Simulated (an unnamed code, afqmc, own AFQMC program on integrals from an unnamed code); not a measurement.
# How long does CCSD(T) take for AlSiH3?

AlSiH3 has 5 atoms, and is taken here as neutral and with spin multiplicity 1. A run at the CCSD(T)/def2-QZVPP level (230 basis functions) needed 4.7 min in the unnamed code, on 1 thread of an Arm Neoverse V2.

Neighbour distances: Al–Si 2.26 Å, Si–H 1.62 Å, Al–H 1.59 Å. Single points, run with the unnamed code.

| Method | Basis | Energy (hartree) | Correlation energy (hartree) | HOMO–LUMO gap (eV) | Dipole (D) | Wall time | Hardware | Notes |
| --- | --- | --- | --- | --- | --- | --- | --- | --- |
| BLYP | cc-pVDZ (51 functions) | −533.64345 | – | – | – | 0.60 s | 1 thread, AMD EPYC 7R13 (Zen 3) |  |
| PBE | cc-pVDZ (51 functions) | −533.36194 | – | 3.33 | – | 0.60 s | 1 thread, AMD EPYC 7R13 (Zen 3) |  |
| r²SCAN | cc-pVDZ (51 functions) | −533.59405 | – | – | 1.71 | 1.4 s | 1 thread, AMD EPYC 7R13 (Zen 3) | also forces |
| HF | cc-pVDZ (51 functions) | −532.51284 | – | – | – | 0.60 s | 1 thread, AMD EPYC 7R13 (Zen 3) | unrestricted |
| B3LYP | cc-pVDZ (51 functions) | −533.69375 | – | – | – | 0.75 s | 1 thread, AMD EPYC 7R13 (Zen 3) |  |
| PBE0 | cc-pVDZ (51 functions) | −533.41341 | – | 4.89 | 1.68 | 0.88 s | 1 thread, AMD EPYC 7R13 (Zen 3) | also forces |
| ωB97M-V | cc-pVDZ (51 functions) | −533.60384 | – | 8.42 | 1.59 | 3.2 s | 1 thread, AMD EPYC 7R13 (Zen 3) | also forces |
| B2PLYP | cc-pVDZ (51 functions) | −533.39534 | – | – | – | 1.1 s | 1 thread, AMD EPYC 7R13 (Zen 3) | 10 frozen orbitals |
| RPA@PBE | cc-pVDZ (51 functions) | −532.83634 | −0.34297 | – | – | 0.97 s | 1 thread, AMD EPYC 7R13 (Zen 3) | 10 frozen orbitals |
| CCSD(T) | cc-pVDZ (51 functions) | −532.72623 | −0.21339 | – | – | 1.2 s | 1 thread, AMD EPYC 7R13 (Zen 3) | 10 frozen orbitals; also forces |
| CCSD(T) | def2-QZVPP (230 functions) | −532.80669 | −0.26253 | – | – | 4.7 min | 1 thread, Arm Neoverse V2 | 10 frozen orbitals |
| BCCD(T) | cc-pVDZ (51 functions) | −532.72627 | −0.21343 | – | – | 0.66 s | 1 thread, AMD EPYC 7R13 (Zen 3) | 10 frozen orbitals |
| CCSDT(Q) | cc-pVDZ (51 functions) | −532.72806 | −0.21522 | – | – | 5.5 s | 1 thread, AMD EPYC 7R13 (Zen 3) | 10 frozen orbitals |
| CCSDTQ | cc-pVDZ (51 functions) | −532.72810 | −0.21526 | – | – | 8.5 s | 1 × NVIDIA H100 + 2 threads, AMD EPYC 7R13 (Zen 3) | 10 frozen orbitals |

At the same numerical settings on the same kind of machine, ωB97M-V/cc-pVDZ took about 2.3 times as long as r²SCAN/cc-pVDZ, and CCSD(T)/cc-pVDZ about 0.87 times. A ratio under one can come from fewer iterations or a quieter host. No ratio to r²SCAN/cc-pVDZ is drawn for the other higher levels, because of different hardware or settings or a very short run. CCSDTQ/cc-pVDZ lies 1.87 millihartree below CCSD(T)/cc-pVDZ.

The geometry is the same as above. Single point, run with afqmc (an in-house AFQMC program). Settings: cc-pVDZ (51 functions); 10 correlated electrons; integrals made beforehand. AFQMC/HF (phaseless, with the HF trial state; statistical error 2.04 millihartree) result: energy −532.73204 hartree.

The CCSD(T)/def2-QZVPP run was launched with `dft run in.yaml --threads 1 --pin off --events-out ev --progress --plain --max-ram 1843MiB`.

Times are wall-clock times, each measured once on a shared host, where other jobs can slow it. Other jobs may have used the GPU too. The unnamed code was a development build of December 2026, and later builds may differ in speed. Unless noted, its times include a search for a lower state from other starts. The results hold for the settings shown, and need not be converged.
